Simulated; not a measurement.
# Timings for C3H11AlGe: r²SCAN, CCSD(T) and more

C3H11AlGe (SMILES C[CH2][AlH][CH2][GeH3]) has 16 atoms, and is taken here as neutral and with spin multiplicity 1. A run at the CCSD(T)/def2-SVP level (147 basis functions) took 84 s, on 2 threads of an AMD EPYC (Zen 3). Every run below took under five minutes.

Neighbour distances include: Ge–C 1.97 Å, Al–C 1.97 to 1.98 Å, C–C 1.54 Å, Ge–H 1.55 to 1.56 Å. Single points, computed with an electronic-structure code. Each one ran with 2 threads of an AMD EPYC (Zen 3).
- MP2 (def2-TZVPP, 337 functions; 17 frozen orbitals): 33 s; energy −2438.21568 hartree, correlation energy −0.88160 hartree
- CCSD(T) (def2-SVP, 147 functions; 17 frozen orbitals): 84 s; energy −2437.68610 hartree, correlation energy −0.82837 hartree

No ratio is drawn from the two times, since the runs differ in settings.

Another geometry was used too. Neighbour distances include: Ge–C 1.97 Å, Al–C 1.99 to 2.00 Å, C–C 1.54 Å, Ge–H 1.50 to 1.51 Å. Single point, computed with an electronic-structure code. Settings: def2-SVP (147 functions); no search from other starts. r²SCAN-D4 took 6.3 s on 2 threads of an AMD EPYC (Zen 3). Result: energy −2439.81717 hartree, HOMO–LUMO gap 4.86 eV.

The CCSD(T)/def2-SVP run was launched with `dft run input.yaml --threads 2 --pin off --max-ram 5220MiB --events-out events.jsonl --progress --plain --runs-dir runs`.

Times are wall-clock times, each measured once on a host shared with other jobs, which makes it rough. The program was a development build of December 2026, and later builds may differ in speed. Unless noted, its times include a search for a lower state from other starts. Results belong to these settings; their convergence is not shown here.
